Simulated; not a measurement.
# Timings for Si3H6O: r²SCAN, CCSD(T) and more

Si3H6O (SMILES [SiH]O[SiH2][SiH3]) has 10 atoms, and is taken here as neutral and with spin multiplicity 1. A run at the CCSD(T)/def2-SVP level (98 basis functions) needed 13 s, on 2 threads of an AMD EPYC (Zen 3). Every run below took under a minute.

Neighbour distances: Si–Si 2.35 Å, Si–O 1.67 to 1.68 Å, Si–H 1.49 to 1.56 Å. Single points, computed with an electronic-structure code. Each run used 2 threads of an AMD EPYC (Zen 3).
- PBE0 (def2-TZVPD, 223 functions; also forces): 22 s; energy −946.93150 hartree, HOMO–LUMO gap 4.30 eV, dipole 0.87 D
- MP2 (def2-TZVPP, 241 functions; 16 frozen orbitals): 16 s; energy −945.83450 hartree, correlation energy −0.58603 hartree
- CCSD(T) (def2-SVP, 98 functions; 16 frozen orbitals): 13 s; energy −945.37666 hartree, correlation energy −0.53893 hartree

No ratio to PBE0/def2-TZVPD is drawn for MP2/def2-TZVPP or CCSD(T)/def2-SVP, since the runs differ in settings.

Another geometry was used too. Neighbour distances: Si–Si 2.30 Å, Si–O 1.63 Å, Si–H 1.47 to 1.50 Å. Single point, run with an electronic-structure code. Settings: def2-SVP (98 functions); no search from other starts. r²SCAN-D4 took 3.9 s on 2 threads of an AMD EPYC (Zen 3). Result: energy −946.85230 hartree.

The CCSD(T)/def2-SVP run was launched with `dft run input.yaml --threads 2 --pin off --max-ram 4350MiB --events-out events.jsonl --progress --plain --runs-dir runs`.

Times are wall-clock times, each measured once on a shared host, where other jobs can slow it. The program was a development build of December 2026, and later builds may differ in speed. Unless noted, its times include a search for a lower state from other starts. Results belong to these settings; their convergence is not shown here.
